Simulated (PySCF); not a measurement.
How long does CCSD(T) take for InNH2I2?

InNH2I2 has 6 atoms, and is taken here as neutral and with spin multiplicity 1. A run at the CCSD(T)/def2-SVP level (102 basis functions) needed 1.8 min in PySCF, on 2 threads of an AMD EPYC 7R13 (Zen 3). Every run below took under five minutes.

Neighbour distances: In–I 2.64 Å, In–N 2.01 Å, N–H 1.01 Å. Single points, computed with PySCF 2.14.0. Settings: density fitting; core potential. Each one ran with 2 threads of an AMD EPYC 7R13 (Zen 3).

Method     Basis                       Energy (hartree)  Correlation energy (hartree)  HOMO–LUMO gap (eV)  Dipole (D)  Wall time  Notes
PBE-D4     def2-TZVPP (209 functions)  −841.57512        –                             3.34                2.07        19 s
SVWN5      def2-TZVPP (209 functions)  −840.08471        –                             3.25                2.12        19 s
r²SCAN-D4  def2-TZVPP (209 functions)  −841.93516        –                             3.80                2.12        29 s
B3LYP-D4   def2-TZVPP (209 functions)  −841.92630        –                             4.85                2.05        14 s
PBE0-D4    def2-TZVPP (209 functions)  −841.62889        –                             5.37                2.06        14 s
ωB97M-V    def2-TZVPP (209 functions)  −841.55117        –                             9.29                2.06        96 s
PBE-QIDH   def2-TZVPP (209 functions)  −841.10861        –                             –                   –           18 s       13 frozen orbitals
MP2        def2-TZVPP (209 functions)  −839.78931        −1.48259                      –                   –           6.0 s      13 frozen orbitals
CCSD(T)    def2-SVP (102 functions)    −838.73920        −0.53062                      –                   –           1.8 min    13 frozen orbitals

With matching settings and hardware, ωB97M-V/def2-TZVPP took about 5.0 times as long as PBE-D4/def2-TZVPP, PBE-QIDH/def2-TZVPP about as long and MP2/def2-TZVPP about 0.31 times. A ratio under one can come from fewer iterations or a quieter host. No ratio to PBE-D4/def2-TZVPP is drawn for CCSD(T)/def2-SVP, since the runs differ in settings.

The CCSD(T)/def2-SVP run was launched with:
    python input.py

Times are wall-clock times, each measured once on a shared host, where other jobs can slow it. The results hold for the settings shown, and need not be converged.
